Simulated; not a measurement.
# C4H3B at 2 levels of theory: results, times and hardware

C4H3B (SMILES C#CB1C=C1) has 8 atoms, and is taken here as neutral and with spin multiplicity 3, which need not be its ground state. A run at the PBE0/def2-TZVPD level (212 basis functions) needed 1.8 min, on 1 thread of an Intel Xeon at 2.5 GHz (Skylake/Cascade Lake).

Neighbour distances: C–C 1.23 to 1.36 Å, B–C 1.49 to 1.50 Å, C–H 1.08 to 1.10 Å. Single point, computed with an electronic-structure code. Settings: def2-TZVPD (212 functions); unrestricted. PBE0 took 1.8 min on 1 thread of an Intel Xeon at 2.5 GHz (Skylake/Cascade Lake). Result: energy −178.63560 hartree.

Another geometry was used too. Neighbour distances: C–C 1.20 to 1.35 Å, B–C 1.49 Å, C–H 1.05 to 1.07 Å. Single point, run with an electronic-structure code. Settings: def2-SVP (85 functions); unrestricted; no search from other starts. r²SCAN-D4 took 7.5 s on 1 thread of an Intel Xeon at 2.5 GHz (Skylake/Cascade Lake). Result: energy −178.55611 hartree.

The PBE0/def2-TZVPD run was launched with `dft run input.yaml --threads 1 --pin off --max-ram 2610MiB --events-out events.jsonl --progress --plain --runs-dir runs`.

Times are wall-clock times, each measured once on a shared host, where other jobs can slow it. The times of the program are those of a development build of December 2026. Unless noted, its times include a search for a lower state from other starts. Results belong to these settings; their convergence is not shown here.
